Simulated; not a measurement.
# C3H6F2O at 2 levels of theory: results, times and hardware

C3H6F2O (SMILES OCC(F)CF) has 12 atoms, and is taken here as neutral and with spin multiplicity 1. A run at the r²SCAN-D4/def2-SVP level (114 basis functions) took 2.0 s, on 2 threads of an Intel Xeon at 2.7 GHz. Every run below took under ten seconds.

Neighbour distances include: C–F 1.37 to 1.38 Å, C–O 1.40 Å, C–C 1.53 Å, O–H 0.97 Å. Single points, run with an electronic-structure code. Hardware for each run: 2 threads of an Intel Xeon at 2.7 GHz.

| Method | Basis | Energy (hartree) | Wall time | Notes |
| --- | --- | --- | --- | --- |
| r²SCAN-D4 | def2-SVP (114 functions) | −392.32332 | 2.0 s | no search from other starts |
| HF | STO-3G (36 functions) | −385.60267 | 0.26 s |  |

No cost ratio is given, since the runs differ in settings.

The r²SCAN-D4/def2-SVP run was launched with `dft run input.yaml --threads 2 --pin off --max-ram 4350MiB --events-out events.jsonl --progress --plain --runs-dir runs`.

Each time is the wall time of a single run on a shared host, where other jobs can slow it. The program was a development build of December 2026, and later builds may differ in speed. Unless noted, its times include a search for a lower state from other starts. The results hold for the settings shown, and need not be converged.
